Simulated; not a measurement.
# What r²SCAN and CCSD(T) cost for GeSi2H3OF

GeSi2H3OF (SMILES F[SiH]1[O+]=[Ge-][SiH2]1) has 8 atoms, and is taken here as neutral and with spin multiplicity 1. A run at the CCSD(T)/def2-SVP level (111 basis functions) finished in 13 s, on 2 threads of an Arm Neoverse V1. Every run below took under a minute.

Neighbour distances include: Ge–Si 2.55 Å, Ge–O 1.82 Å, Si–Si 2.34 Å, Si–F 1.63 Å. Single points, run with an electronic-structure code. Each one ran with 2 threads of an Arm Neoverse V1.
- PBE0 (def2-TZVPD, 247 functions; also forces): 14 s; energy −2832.38519 hartree, HOMO–LUMO gap 3.39 eV, dipole 2.25 D
- MP2 (def2-TZVPP, 236 functions; 21 frozen orbitals): 8.4 s; energy −2830.42963 hartree, correlation energy −0.94344 hartree
- CCSD(T) (def2-SVP, 111 functions; 21 frozen orbitals): 13 s; energy −2829.59504 hartree, correlation energy −0.81471 hartree

No ratio to PBE0/def2-TZVPD is drawn for MP2/def2-TZVPP or CCSD(T)/def2-SVP, since the runs differ in settings.

Another geometry was used too. Neighbour distances include: Ge–Si 2.53 Å, Ge–O 1.78 Å, Si–Si 2.32 Å, Si–F 1.62 Å. Single point, computed with an electronic-structure code. Settings: def2-SVP (111 functions); no search from other starts. r²SCAN-D4 took 2.5 s on 2 threads of an Arm Neoverse V1. Result: energy −2832.22897 hartree.

The CCSD(T)/def2-SVP run was launched with `dft run input.yaml --threads 2 --pin off --max-ram 4350MiB --events-out events.jsonl --progress --plain --runs-dir runs`.

Each time is the wall time of a single run on a shared host, where other jobs can slow it. The times of the program are those of a development build of December 2026. Unless noted, its times include a search for a lower state from other starts. The results hold for the settings shown, and need not be converged.
